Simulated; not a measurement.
# What r²SCAN and CCSD(T) cost for C2H9GaN2Si

C2H9GaN2Si (SMILES C[NH][GaH2-][N+]#C[SiH3]) has 15 atoms, and is taken here as neutral and with spin multiplicity 1. A run at the CCSD(T)/def2-SVP level (151 basis functions) finished in 38 s, on 4 threads of an Arm Neoverse V1. Every run below took under a minute.

Neighbour distances include: Ga–N 1.89 to 2.22 Å, Si–C 1.87 Å, C–N 1.18 to 1.43 Å, Ga–H 1.57 to 1.58 Å. Single points, computed with an electronic-structure code. Hardware for each run: 4 threads of an Arm Neoverse V1.

| Method | Basis | Energy (hartree) | Correlation energy (hartree) | Wall time | Notes |
| --- | --- | --- | --- | --- | --- |
| MP2 | def2-TZVPP (340 functions) | −2403.23311 | −1.11262 | 11 s | 18 frozen orbitals |
| CCSD(T) | def2-SVP (151 functions) | −2402.57006 | −1.01863 | 38 s | 18 frozen orbitals |

No cost ratio is given, since the runs differ in settings.

Another geometry was used too. Neighbour distances include: Ga–N 1.84 to 2.02 Å, Si–C 1.87 Å, C–N 1.15 to 1.45 Å, Ga–H 1.53 to 1.54 Å. Single point, computed with an electronic-structure code. Settings: def2-SVP (151 functions); no search from other starts. r²SCAN-D4 took 2.3 s on 4 threads of an Arm Neoverse V1. Result: energy −2404.81988 hartree.

The CCSD(T)/def2-SVP run was launched with `dft run input.yaml --threads 4 --pin off --max-ram 7830MiB --events-out events.jsonl --progress --plain --runs-dir runs`.

Times are wall-clock times, each measured once on a shared host, where other jobs can slow it. The times of the program are those of a development build of December 2026. Unless noted, its times include a search for a lower state from other starts. Results belong to these settings; their convergence is not shown here.
